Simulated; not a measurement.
Al2H2F2: results and run times by method

Al2H2F2 has 6 atoms, and is taken here as neutral and with spin multiplicity 1. A run at the CCSD(T)/def2-TZVPP level (174 basis functions) took 65 s, on 2 threads of an AMD EPYC. Every run below took under five minutes.

Neighbour distances: Al–Al 2.48 Å, Al–F 1.65 to 1.87 Å, Al–H 1.57 to 1.60 Å. Single points, computed with an electronic-structure code. Settings: def2-TZVPP (174 functions). Hardware for each run: 2 threads of an AMD EPYC.

Method     Energy (hartree)  Correlation energy (hartree)  HOMO–LUMO gap (eV)  Wall time  Notes
PBE-D4     −685.51182        –                             –                   4.3 s
r²SCAN-D4  −685.83946        –                             –                   7.5 s
B3LYP-D4   −686.03077        –                             –                   6.0 s
PBE0-D4    −685.55438        –                             4.56                5.5 s
ωB97M-V    −685.89314        –                             –                   16 s
CCSD(T)    −684.80559        −0.69881                      –                   65 s       12 frozen orbitals

On like hardware and at like settings, r²SCAN-D4 took about 1.7 times as long as PBE-D4, ωB97M-V about 3.6 times and CCSD(T) about 15 times.

The CCSD(T) run was launched with:
    dft run in.yaml --threads 2 --pin off --events-out ev --progress --plain --max-ram 4352MiB

Each time is the wall time of a single run on a host shared with other jobs, which makes it rough. The program was a development build of December 2026, and later builds may differ in speed. Unless noted, its times include a search for a lower state from other starts. Results belong to these settings; their convergence is not shown here.
